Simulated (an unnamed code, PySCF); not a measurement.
# Timings for C2H9NSSi2: r²SCAN, CCSD(T) and more

C2H9NSSi2 (SMILES S[SiH]1CC[SiH2]N1) has 15 atoms, and is taken here as neutral and with spin multiplicity 1. A run at the CCSD(T)/def2-SVP level (141 basis functions) took 17 s in the unnamed code, on 4 threads of an Arm Neoverse V2.

Neighbour distances include: Si–S 2.17 Å, Si–N 1.75 to 1.76 Å, Si–C 1.90 to 1.91 Å, C–C 1.55 Å. Single points, run with the unnamed code. Hardware for each run: 4 threads of an Arm Neoverse V2.

| Method | Basis | Energy (hartree) | Correlation energy (hartree) | Wall time | Notes |
| --- | --- | --- | --- | --- | --- |
| MP2 | def2-TZVPP (345 functions) | −1111.98651 | −0.97390 | 8.7 s | 18 frozen orbitals |
| CCSD(T) | def2-SVP (141 functions) | −1111.38558 | −0.87352 | 17 s | 18 frozen orbitals |

No cost ratio is given, since the runs differ in settings.

Another geometry was used too. Neighbour distances include: Si–S 2.14 Å, Si–N 1.72 to 1.76 Å, Si–C 1.92 to 2.02 Å, C–C 1.53 Å. TDDFT calculation with polarisability, computed with PySCF 2.14.0 (with in-house routines). Settings: def2-SVPD (207 functions); density fitting; CAM-B3LYP (5 singlets and 2 triplets). Result: lowest singlet excitation 5.31 eV, HOMO–LUMO gap 8.98 eV.

Another geometry was used too. Neighbour distances include: Si–S 2.16 Å, Si–N 1.72 to 1.74 Å, Si–C 1.90 Å, C–C 1.53 Å. Single point, run with the unnamed code. Settings: def2-SVP (141 functions); no search from other starts. r²SCAN-D4 took 2.4 s on 4 threads of an Arm Neoverse V2. Result: energy −1113.08426 hartree.

The CCSD(T)/def2-SVP run was launched with `dft run input.yaml --threads 4 --pin off --max-ram 7830MiB --events-out events.jsonl --progress --plain --runs-dir runs`.

Each time is the wall time of a single run on a host shared with other jobs, which makes it rough. The times of the unnamed code are those of a development build of December 2026. Unless noted, its times include a search for a lower state from other starts. Results belong to these settings; their convergence is not shown here.
